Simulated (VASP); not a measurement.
# What PBE and r²SCAN cost for CaBeF3

The system is a crystal of composition CaBeF3. A run at the r²SCAN level (5 atoms, 7×7×7 k mesh) needed 2.6 min in VASP, with 1 MPI rank on an AMD EPYC 7R13 (Zen 3). Every run below took under five minutes.

Cell: 5 atoms, space group Pm-3m, edges of 3.848 Å, angles of 90°, 11.40 Å³ per atom. Single point, run with VASP 6.6.1. Settings: plane waves to 520 eV with PAW (Be, Ca_sv, F); a 9×9×9 k mesh; no spin polarisation. PBE took 23 s with 1 MPI rank on an AMD EPYC 9R45 (Zen 5). Result: no gap, pressure 53.1 GPa.

Another cell: 5 atoms, space group Pm-3m, edges of 3.888 Å, angles of 90°, 11.75 Å³ per atom. Single point with fields on a grid, run with VASP 6.6.1. Settings: plane waves to 660 eV with PAW (Be, Ca_sv, F); a 7×7×7 k mesh; no spin polarisation. r²SCAN took 2.6 min with 1 MPI rank on an AMD EPYC 7R13 (Zen 3). Result: no gap, pressure 45.3 GPa.

The time of r²SCAN includes a first step with PBE, which took 39 s. A busy host probably lengthened the run of r²SCAN.

Each step of the r²SCAN run was launched with `mpirun -np 1 vasp_std > vasp.out`.

Each time is the wall time of a single run on a shared host, where other jobs can slow it. Results belong to these settings; their convergence is not shown here.
